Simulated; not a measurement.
# Pt3Al at 6 levels of theory: results, times and hardware

Pt3Al has 4 atoms, and is taken here as neutral and with spin multiplicity 2. A run at the CCSD(T)/def2-SVP level (114 basis functions) finished in 2.9 min, on 4 threads of an Arm Neoverse V2, building on an earlier run. Every run below took under five minutes.

Neighbour distances: Pt–Pt 2.55 Å, Pt–Al 2.57 Å. Single points, run with an electronic-structure code. Settings: unrestricted; no search from other starts; core potential; started from an earlier run. Each one ran with 4 threads of an Arm Neoverse V2.
- PBE-D4 (def2-TZVP, 157 functions; also forces): 8.5 s; energy −600.57068 hartree, dipole 0.20 D
- r²SCAN-D4 (def2-TZVP, 157 functions): 15 s; energy −600.67520 hartree
- PBE0-D4 (def2-TZVP, 157 functions): 9.0 s; energy −600.39994 hartree
- ωB97M-V (def2-TZVP, 157 functions): 84 s; energy −600.22389 hartree
- ωB97X-V (def2-TZVP, 157 functions): 60 s; energy −600.33838 hartree
- CCSD(T) (def2-SVP, 114 functions; 5 frozen orbitals): 2.9 min; energy −598.22307 hartree, correlation energy −1.14948 hartree

No ratio to PBE-D4/def2-TZVP is drawn for the higher levels, since the runs differ in settings. ⟨S²⟩ of the unrestricted determinant reaches 1.07, against 0.75 for a pure spin state. The T1 diagnostic reaches 0.045, so coupled cluster is less dependable here than usual.

The CCSD(T)/def2-SVP run was launched with `dft run in.yaml --threads 4 --pin off --events-out ev --progress --plain --max-ram 3916MiB`.

Times are wall-clock times, each measured once on a shared host, where other jobs can slow it. The times of the program are those of a development build of December 2026. Results belong to these settings; their convergence is not shown here.
